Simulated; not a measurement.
# How long does r²SCAN take for Zr2C?

The system is a crystal of composition Zr2C. A relaxation of cell and atoms at the r²SCAN level (6 atoms, 12×12×8 k mesh) needed 2.5 min, on 1 thread of an Intel Xeon Platinum 8259CL (Cascade Lake).

Starting cell: 6 atoms, space group P6_3/mmc, edges of 4.495, 4.495 and 5.338 Å, angles of 90°, 90° and 120°, 15.57 Å³ per atom. Relaxation of cell and atoms, computed with an electronic-structure code. Settings: plane waves to 500 eV with PAW; a 12×12×8 k mesh; no spin polarisation. r²SCAN took 2.5 min on 1 thread of an Intel Xeon Platinum 8259CL (Cascade Lake). Result: relaxed volume 14.88 Å³/atom, no gap.

Starting cell: 6 atoms, space group P6_3/mmc, edges of 4.167, 4.167 and 5.077 Å, angles of 90°, 90° and 120°, 12.72 Å³ per atom. Relaxation of cell and atoms, computed with an electronic-structure code. Settings: plane waves to 420 eV with PAW; a 5×5×3 k mesh; no spin polarisation. PBE took 10 s on 1 thread of an Arm Neoverse V1. Result: relaxed volume 15.08 Å³/atom, no gap.

The r²SCAN run was launched with `dft run input.yaml --threads 1 --pin off --max-ram 2560MiB --backend cpu --events-out ev --progress --plain --runs-dir out`.

Times are wall-clock times, each measured once on a shared host, where other jobs can slow it. The times of the program are those of a development build of December 2026. Results belong to these settings; their convergence is not shown here.
